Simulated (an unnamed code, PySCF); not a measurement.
C6H6Cl2O: results and run times by method

C6H6Cl2O (SMILES O=C1C=CC(C(Cl)Cl)C1) has 15 atoms, and is taken here as neutral and with spin multiplicity 1. A run at the CCSD(T)/def2-SVP level (164 basis functions) finished in 68 s in the unnamed code, on 4 threads of an Arm Neoverse V2.

Neighbour distances: C–Cl 1.78 Å, C–O 1.20 Å, C–C 1.34 to 1.53 Å, C–H 1.09 to 1.11 Å. Single points, computed with the unnamed code. Each run used 4 threads of an Arm Neoverse V2.

Method   Basis                       Energy (hartree)  Correlation energy (hartree)  Wall time  Notes
MP2      def2-TZVPP (385 functions)  −1226.25574       −1.57084                      20 s       17 frozen orbitals
CCSD(T)  def2-SVP (164 functions)    −1225.37831       −1.35662                      68 s       17 frozen orbitals

No ratio is drawn from the two times, since the runs differ in settings.

Another geometry was used too. Neighbour distances: C–Cl 1.78 Å, C–O 1.20 Å, C–C 1.33 to 1.54 Å, C–H 1.07 to 1.10 Å. NMR calculation, run with PySCF 2.14.0 (with in-house routines). Settings: pcSseg-1 (197 functions); density fitting; PBE0. Result: mean C shielding 69.2 ppm, mean H shielding 26.75 ppm, HOMO–LUMO gap 5.74 eV.

Another geometry was used too. Neighbour distances: C–Cl 1.78 Å, C–O 1.20 Å, C–C 1.33 to 1.53 Å, C–H 1.07 to 1.10 Å. Single point, run with the unnamed code. Settings: def2-SVP (164 functions); no search from other starts. r²SCAN-D4 took 2.7 s on 4 threads of an Arm Neoverse V2. Result: energy −1227.11367 hartree.

The CCSD(T)/def2-SVP run was launched with:
    dft run input.yaml --threads 4 --pin off --max-ram 7830MiB --events-out events.jsonl --progress --plain --runs-dir runs

Times are wall-clock times, each measured once on a shared host, where other jobs can slow it. The times of the unnamed code are those of a development build of December 2026. Unless noted, its times include a search for a lower state from other starts. The results hold for the settings shown, and need not be converged.
